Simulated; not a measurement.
# Timings for C6H6B2: HF and r²SCAN

C6H6B2 (SMILES BC1=CBC(C#C)=C1) has 14 atoms, and is taken here as neutral and with spin multiplicity 1. A run at the r²SCAN-D4/def2-SVP level (142 basis functions) needed 1.5 s, on 2 threads of an Intel Xeon 6975P-C (Granite Rapids).

Neighbour distances: C–C 1.20 to 1.49 Å, B–C 1.54 to 1.58 Å, C–H 1.05 to 1.08 Å, B–H 1.16 to 1.17 Å. Single points, run with an electronic-structure code. Each run used 2 threads of an Intel Xeon 6975P-C (Granite Rapids).

| Method | Basis | Energy (hartree) | HOMO–LUMO gap (eV) | Wall time | Notes |
| --- | --- | --- | --- | --- | --- |
| r²SCAN-D4 | def2-SVP (142 functions) | −281.40338 | 1.15 | 1.5 s | no search from other starts |
| HF | STO-3G (46 functions) | −276.49998 | – | 0.32 s |  |

No cost ratio is given, since the runs differ in settings.

The r²SCAN-D4/def2-SVP run was launched with `dft run input.yaml --threads 2 --pin off --max-ram 5220MiB --events-out events.jsonl --progress --plain --runs-dir runs`.

Each time is the wall time of a single run on a host shared with other jobs, which makes it rough. The program was a development build of December 2026, and later builds may differ in speed. Unless noted, its times include a search for a lower state from other starts. The results hold for the settings shown, and need not be converged.
